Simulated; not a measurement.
# CHGeNaSi: results and run times by method

CHGeNaSi (SMILES [Na][CH]=[Si]=[Ge]) has 5 atoms, and is taken here as neutral and with spin multiplicity 3, which need not be its ground state. A run at the r²SCAN-D4/def2-SVP level (84 basis functions) took 5.4 s, on 2 threads of an Intel Xeon at 2.5 GHz (Skylake/Cascade Lake). Every run below took under ten seconds.

Neighbour distances: Ge–Si 2.24 Å, Si–C 1.75 Å, Na–C 2.31 Å, C–H 1.10 Å. Single points, run with an electronic-structure code. Settings: unrestricted. Hardware for each run: 2 threads of an Intel Xeon at 2.5 GHz (Skylake/Cascade Lake).
- r²SCAN-D4 (def2-SVP, 84 functions; no search from other starts): 5.4 s; energy −2566.86242 hartree
- HF (STO-3G, 42 functions): 3.6 s; energy −2534.96621 hartree

No cost ratio is given, since the runs differ in settings. ⟨S²⟩ of the unrestricted determinant reaches 2.52, against 2.00 for a pure spin state.

The r²SCAN-D4/def2-SVP run was launched with `dft run input.yaml --threads 2 --pin off --max-ram 4350MiB --events-out events.jsonl --progress --plain --runs-dir runs`.

Each time is the wall time of a single run on a host shared with other jobs, which makes it rough. The times of the program are those of a development build of December 2026. Unless noted, its times include a search for a lower state from other starts. Results belong to these settings; their convergence is not shown here.
